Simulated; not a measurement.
# How long does HSE06 take for NbW31S63?

The system is a supercell of composition NbW31S63 with a charge of +1 per cell. A run at the HSE06 level (95 atoms, 1×1×1 shifted k mesh) took 41 s, on one NVIDIA H100 GPU and 4 threads of an AMD EPYC 7R13 (Zen 3), building on an earlier run. Every run below took under a minute.

Cell: 95 atoms, edges of 12.508, 12.508 and 12.165 Å, angles of 90°, 90° and 120°, 17.35 Å³ per atom. Single points with forces, computed with an electronic-structure code. Settings: no spin polarisation. Hardware for each run: one NVIDIA H100 GPU and 4 threads of an AMD EPYC 7R13 (Zen 3).
- PBE (plane waves to 420 eV with PAW (an earlier set); 2×2×2 shifted mesh; started from an earlier run; also populations and analysis of states): 21 s; gap 0.14 eV, largest force 0.103 eV/Å
- r²SCAN (plane waves to 500 eV with PAW (an earlier set); 1×1×1 shifted mesh): 9.7 s; gap 0.19 eV, largest force 0.292 eV/Å
- HSE06 (plane waves to 420 eV with PAW (an earlier set); 1×1×1 shifted mesh; started from an earlier run; also populations and analysis of states): 41 s; largest force 0.528 eV/Å

No ratio to PBE is drawn for r²SCAN or HSE06, since the runs differ in settings. At one k point in this cell, the results of HSE06 may be off.

Each time is the wall time of a single run on a host shared with other jobs, which makes it rough. Other jobs may have used the GPU too. The program was a development build of December 2026, and later builds may differ in speed. Gaps lie between the cell's highest filled and lowest empty level on the k mesh. The results hold for the settings shown, and need not be converged.
